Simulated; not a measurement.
# Timings for GaP: PBE and HSE06

The system is a periodic cell of composition GaP. A run at the HSE06 level (64 atoms, 1×1×1 k mesh) finished in 6.1 min, on 7 threads of an Arm Neoverse V2. Every run below took under ten minutes.

Cell: 64 atoms, space group P1, edges of 10.877, 10.877 and 11.279 Å, angles of 90°, 20.85 Å³ per atom. Single points with forces, populations and analysis of states, computed with an electronic-structure code. Settings: plane waves to 420 eV with PAW; a 1×1×1 k mesh; no spin polarisation. Hardware for each run: 7 threads of an Arm Neoverse V2.
- PBE: 20 s; gap 0.73 eV, largest force 6.401 eV/Å
- HSE06: 6.1 min; gap 1.34 eV, largest force 6.698 eV/Å

No cost ratio is given, because of possibly different loads on the hosts. The gap is 0.61 eV wider with HSE06 than with PBE. The forces show that the atoms are well away from equilibrium.

Each time is the wall time of a single run on a shared host, where other jobs can slow it. The program was a development build of December 2026, and later builds may differ in speed. Gaps are read on the k mesh, which can miss the band edges. The results hold for the settings shown, and need not be converged.
